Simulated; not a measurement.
# BH2SeO: results and run times by method

BH2SeO has 5 atoms, and is taken here with a charge of +1 and with spin multiplicity 1. A run at the CCSD(T)/def2-TZVPP level (138 basis functions) needed 31 s, on 2 threads of an Arm Neoverse N1. Every run below took under a minute.

Neighbour distances: B–Se 1.85 Å, B–O 1.25 Å, Se–H 1.48 Å, O–H 0.97 Å. Single points, computed with an electronic-structure code. Settings: def2-TZVPP (138 functions). Each one ran with 2 threads of an Arm Neoverse N1.
- PBE-D4: 2.1 s; energy −2502.14961 hartree
- r²SCAN-D4: 4.4 s; energy −2502.56189 hartree
- B3LYP-D4: 2.9 s; energy −2502.67052 hartree
- PBE0-D4: 2.6 s; energy −2502.22746 hartree, HOMO–LUMO gap 6.79 eV
- ωB97M-V: 9.5 s; energy −2502.45838 hartree
- CCSD(T) (11 frozen orbitals): 31 s; energy −2500.99632 hartree, correlation energy −0.61667 hartree

With matching settings and hardware, r²SCAN-D4 took about 2.1 times as long as PBE-D4, ωB97M-V about 4.6 times and CCSD(T) about 15 times.

The CCSD(T) run was launched with `dft run in.yaml --threads 2 --pin off --events-out ev --progress --plain --max-ram 4352MiB`.

Times are wall-clock times, each measured once on a shared host, where other jobs can slow it. The program was a development build of December 2026, and later builds may differ in speed. Unless noted, its times include a search for a lower state from other starts. The results hold for the settings shown, and need not be converged.
